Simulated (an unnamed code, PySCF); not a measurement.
C3H6BCl2N at 3 levels of theory: results, times and hardware

C3H6BCl2N (SMILES N=CCCB(Cl)Cl) has 13 atoms, and is taken here as neutral and with spin multiplicity 1.

Neighbour distances include: B–Cl 1.71 to 1.72 Å, C–N 1.25 Å, C–C 1.50 to 1.54 Å, B–C 1.59 Å. Single points, computed with the unnamed code. Each run used 2 threads of an Intel Xeon at 2.7 GHz.

Method     Basis                     Energy (hartree)  Wall time  Notes
r²SCAN-D4  def2-SVP (136 functions)  −1117.39386       2.4 s      no search from other starts
HF         STO-3G (49 functions)     −1103.03627       0.36 s

No cost ratio is given, since the runs differ in settings.

Neighbour distances include: B–Cl 1.71 to 1.72 Å, C–N 1.25 Å, C–C 1.50 to 1.54 Å, B–C 1.59 Å. TDDFT calculation with polarisability and fields on a grid, computed with PySCF 2.14.0 (with in-house routines). Settings: def2-SVPD (202 functions); density fitting; PBE0 (6 singlets and 2 triplets). Result: lowest singlet excitation 4.78 eV, HOMO–LUMO gap 5.89 eV.

The r²SCAN-D4/def2-SVP run was launched with:
    dft run input.yaml --threads 2 --pin off --max-ram 5220MiB --events-out events.jsonl --progress --plain --runs-dir runs

Each time is the wall time of a single run on a host shared with other jobs, which makes it rough. The unnamed code was a development build of December 2026, and later builds may differ in speed. Unless noted, its times include a search for a lower state from other starts. The results hold for the settings shown, and need not be converged.
